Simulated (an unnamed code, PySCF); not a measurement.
# C2H7GeNO at 5 levels of theory: results, times and hardware

C2H7GeNO (SMILES CC(=O)[NH][GeH3]) has 12 atoms, and is taken here as neutral and with spin multiplicity 1. A run at the CCSD(T)/def2-SVP level (123 basis functions) took 23 s in the unnamed code, on 2 threads of an Intel Xeon at 2.7 GHz.

Neighbour distances include: Ge–N 1.85 Å, C–O 1.22 Å, C–N 1.35 Å, C–C 1.51 Å. TDDFT calculations with polarisability, computed with PySCF 2.14.0 (with in-house routines). Settings: def2-SVPD (177 functions); density fitting.

| Method | Lowest singlet excitation (eV) | HOMO–LUMO gap (eV) | Notes |
| --- | --- | --- | --- |
| OLYP | 5.29 | 5.23 | 1 singlet and 2 triplets; Tamm–Dancoff |
| PBE0 | 5.83 | 7.81 | 6 singlets and 2 triplets |

Another geometry was used too. Neighbour distances include: Ge–N 1.87 Å, C–O 1.22 Å, C–N 1.37 Å, C–C 1.51 Å. Single points, run with the unnamed code. Hardware for each run: 2 threads of an Intel Xeon at 2.7 GHz.

| Method | Basis | Energy (hartree) | Correlation energy (hartree) | Wall time | Notes |
| --- | --- | --- | --- | --- | --- |
| MP2 | def2-TZVPP (270 functions) | −2285.63755 | −1.03259 | 11 s | 13 frozen orbitals |
| CCSD(T) | def2-SVP (123 functions) | −2285.01713 | −0.91975 | 23 s | 13 frozen orbitals |

No ratio is drawn from the two times, since the runs differ in settings.

Neighbour distances include: Ge–N 1.85 Å, C–O 1.22 Å, C–N 1.35 Å, C–C 1.51 Å. Single point, run with the unnamed code. Settings: def2-SVP (123 functions); no search from other starts. r²SCAN-D4 took 1.9 s on 2 threads of an Intel Xeon at 2.7 GHz. Result: energy −2286.88591 hartree.

The CCSD(T)/def2-SVP run was launched with `dft run input.yaml --threads 2 --pin off --max-ram 4350MiB --events-out events.jsonl --progress --plain --runs-dir runs`.

Times are wall-clock times, each measured once on a host shared with other jobs, which makes it rough. The times of the unnamed code are those of a development build of December 2026. Unless noted, its times include a search for a lower state from other starts. Results belong to these settings; their convergence is not shown here.
